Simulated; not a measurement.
# Timings for S4: PBE, CCSD(T) and more

S4 has 4 atoms, and is taken here with a charge of +1 and with spin multiplicity 4, which need not be its ground state. A run at the CCSD(T)/def2-TZVPP level (168 basis functions) needed 72 s, on 4 threads of an Arm Neoverse V1, building on an earlier run.

Neighbour distances: S–S 1.96 to 2.44 Å. Single points, computed with an electronic-structure code. Settings: unrestricted; no search from other starts. Hardware for each run: 4 threads of an Arm Neoverse V1.

| Method | Basis | Energy (hartree) | Correlation energy (hartree) | Wall time | Notes |
| --- | --- | --- | --- | --- | --- |
| PBE-D4 | def2-TZVP (148 functions) | −1591.82038 | – | 1.6 s | started from an earlier run |
| B97M-V | def2-TZVP (148 functions) | −1592.05125 | – | 7.5 s | started from an earlier run |
| r²SCAN-D4 | def2-TZVP (148 functions) | −1592.37060 | – | 4.5 s | started from an earlier run |
| HF | 6-31G (52 functions) | −1589.47369 | – | 0.55 s |  |
| B3LYP-D4 | def2-TZVP (148 functions) | −1592.54116 | – | 2.7 s | started from an earlier run |
| PBE0-D4 | def2-TZVP (148 functions) | −1591.91964 | – | 3.0 s | started from an earlier run |
| ωB97M-V | def2-TZVP (148 functions) | −1592.37428 | – | 9.0 s | started from an earlier run |
| MP2 | def2-TZVP (148 functions) | −1590.45921 | −0.64673 | 3.0 s | 20 frozen orbitals; started from an earlier run |
| RPA@PBE | def2-TZVP (148 functions) | −1590.84761 | −1.09569 | 2.5 s | 20 frozen orbitals; started from an earlier run |
| CCSD(T) | def2-TZVPP (168 functions) | −1590.56506 | −0.75230 | 72 s | 20 frozen orbitals; started from an earlier run |

No ratio to PBE-D4/def2-TZVP is drawn for the higher levels, because of different settings or a start from an earlier run. ⟨S²⟩ of the unrestricted determinant reaches 4.05, against 3.75 for a pure spin state.

The CCSD(T)/def2-TZVPP run was launched with `dft run in.yaml --threads 4 --pin off --events-out ev --progress --plain --max-ram 3916MiB`.

Times are wall-clock times, each measured once on a shared host, where other jobs can slow it. The program was a development build of December 2026, and later builds may differ in speed. The results hold for the settings shown, and need not be converged.
